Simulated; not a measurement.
# What PBE and PBE0 cost for C2H5B3

C2H5B3 has 10 atoms, and is taken here with a charge of +1 and with spin multiplicity 2. A run at the PBE0-D4/def2-TZVP level (185 basis functions) took 4.5 s, on 4 threads of an Arm Neoverse V2, building on an earlier run.

Neighbour distances include: C–C 1.51 Å, B–C 1.51 to 1.74 Å, B–B 1.70 to 1.85 Å, C–H 1.08 to 1.09 Å. Single points, run with an electronic-structure code. Settings: def2-TZVP (185 functions); unrestricted; no search from other starts; started from an earlier run. Hardware for each run: 4 threads of an Arm Neoverse V2.

| Method | Energy (hartree) | Wall time |
| --- | --- | --- |
| PBE-D4 | −153.17611 | 2.6 s |
| r²SCAN-D4 | −153.30624 | 6.0 s |
| PBE0-D4 | −153.20483 | 4.5 s |

No ratio to PBE-D4 is drawn for r²SCAN-D4 or PBE0-D4, because of a start from an earlier run.

The PBE0-D4 run was launched with `dft run in.yaml --threads 4 --pin off --events-out ev --progress --plain --max-ram 3916MiB`.

Times are wall-clock times, each measured once on a shared host, where other jobs can slow it. The times of the program are those of a development build of December 2026. The results hold for the settings shown, and need not be converged.
